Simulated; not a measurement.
Re3: results and run times by method

Re3 has 3 atoms, and is taken here with a charge of −1 and with spin multiplicity 1. A run at the RPA@PBE/def2-TZVPD level (129 basis functions) finished in 50 s, on 4 threads of an Intel Xeon at 2.5 GHz, building on an earlier run. Every run below took under five minutes.

Neighbour distances: Re–Re 2.13 to 2.32 Å. Single points, computed with an electronic-structure code. Settings: def2-TZVPD (129 functions); no search from other starts; core potential; started from an earlier run. Each one ran with 4 threads of an Intel Xeon at 2.5 GHz.

Method        Energy (hartree)  Correlation energy (hartree)  HOMO–LUMO gap (eV)  Wall time  Notes
LDA           −234.46713        –                             0.09                6.5 s
PBE-D4        −234.93270        –                             0.14                7.0 s
r²SCAN-D4     −234.85682        –                             0.34                11 s       also forces
CAM-B3LYP-D4  −234.50306        –                             4.01                22 s
LC-ωPBE       −234.62916        –                             5.99                31 s
r²SCAN0-D4    −234.61394        –                             2.07                16 s
PBE-QIDH      −234.35216        –                             –                   30 s       no frozen orbitals
MP2           −233.82494        −1.65443                      –                   68 s       no frozen orbitals
RPA@PBE       −233.98767        −1.89188                      –                   50 s       no frozen orbitals

No ratio to PBE-D4 is drawn for the higher levels, because of different settings or a start from an earlier run. The highest filled level lies above zero in at least one run, where the extra charge is then held only by the finite basis.

The RPA@PBE run was launched with:
    dft run in.yaml --threads 4 --pin off --events-out ev --progress --plain --max-ram 3916MiB

Times are wall-clock times, each measured once on a shared host, where other jobs can slow it. The times of the program are those of a development build of December 2026. The results hold for the settings shown, and need not be converged.
